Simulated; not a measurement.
# C2H5CdF at 4 levels of theory: results, times and hardware

C2H5CdF has 9 atoms, and is taken here with a charge of −1 and with spin multiplicity 2. A run at the MP2/ANO-RCC-VTZP level (228 basis functions) needed 69 s, on 4 threads of an AMD EPYC 9R45 (Zen 5). Every run below took under five minutes.

Neighbour distances: Cd–F 1.95 Å, Cd–C 2.10 Å, C–C 1.52 Å, C–H 1.09 to 1.10 Å. Single points, computed with an electronic-structure code. Settings: unrestricted. Each one ran with 4 threads of an AMD EPYC 9R45 (Zen 5).

| Method | Basis | Energy (hartree) | Correlation energy (hartree) | Wall time | Notes |
| --- | --- | --- | --- | --- | --- |
| wPBEh | ANO-RCC-VTZP (228 functions) | −5772.61156 | – | 19 s | also forces |
| B97M-V | def2-TZVPP (219 functions) | −346.85445 | – | 8.5 s | core potential; also forces |
| MP2 | ANO-RCC-VTZP (228 functions) | −5770.75452 | −1.25435 | 69 s | 17 frozen orbitals |

No ratio to wPBEh/ANO-RCC-VTZP is drawn for B97M-V/def2-TZVPP or MP2/ANO-RCC-VTZP, since the runs differ in settings.

Another geometry was used too. Neighbour distances: Cd–F 1.94 Å, Cd–C 2.10 Å, C–C 1.52 Å, C–H 1.10 Å. Single point, run with an electronic-structure code. Settings: def2-TZVPD (199 functions); unrestricted; no search from other starts; core potential. PBE0 took 8.1 s on 2 threads of an Arm Neoverse V2. Result: energy −346.69380 hartree.

The MP2/ANO-RCC-VTZP run was launched with `dft run in.yaml --threads 4 --pin off --events-out ev --progress --plain --max-ram 10444MiB`.

Each time is the wall time of a single run on a host shared with other jobs, which makes it rough. The program was a development build of December 2026, and later builds may differ in speed. Unless noted, its times include a search for a lower state from other starts. Results belong to these settings; their convergence is not shown here.
